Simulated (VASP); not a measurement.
# K4Al3Si3O12Cl: results and run times by method

The system is a periodic cell of composition K4Al3Si3O12Cl. A run at the r²SCAN level (46 atoms, 3×3×3 k mesh) finished in 4.5 min in VASP, on one NVIDIA H100 GPU and 4 MPI ranks on an AMD EPYC 7R13 (Zen 3).

Cell: 46 atoms, space group P-43n, edges of 9.253 Å, angles of 90°, 17.22 Å³ per atom. Single points with forces, stress and field gradients, run with VASP 6.6.1. Settings: a 3×3×3 k mesh; no spin polarisation.

| Method | Basis | Gap (eV) | Pressure (GPa) | Largest force (eV/Å) | Wall time | Hardware |
| --- | --- | --- | --- | --- | --- | --- |
| PBEsol | PAW (Al, Cl, K_sv, O, Si), 520 eV | 4.69 | 0.9 | 0.051 | 72 s | 1 × NVIDIA H100 + 1 MPI rank, AMD EPYC 7R13 (Zen 3) |
| r²SCAN | PAW (Al, Cl, K_sv, O, Si), 580 eV | 5.25 | −0.3 | 0.223 | 4.5 min | 1 × NVIDIA H100 + 4 MPI ranks, AMD EPYC 7R13 (Zen 3) |

No cost ratio is given, since the runs differ in hardware and settings. The time of r²SCAN includes a first step with PBE, which took 1.9 min. A busy host probably lengthened the runs of PBEsol and r²SCAN.

Each step of the r²SCAN run was launched with `mpirun -np 4 vasp_std > vasp.out`.

Each time is the wall time of a single run on a host shared with other jobs, which makes it rough. Other jobs may have used the GPU too. Gaps are read on the k mesh, which can miss the band edges. The results hold for the settings shown, and need not be converged.
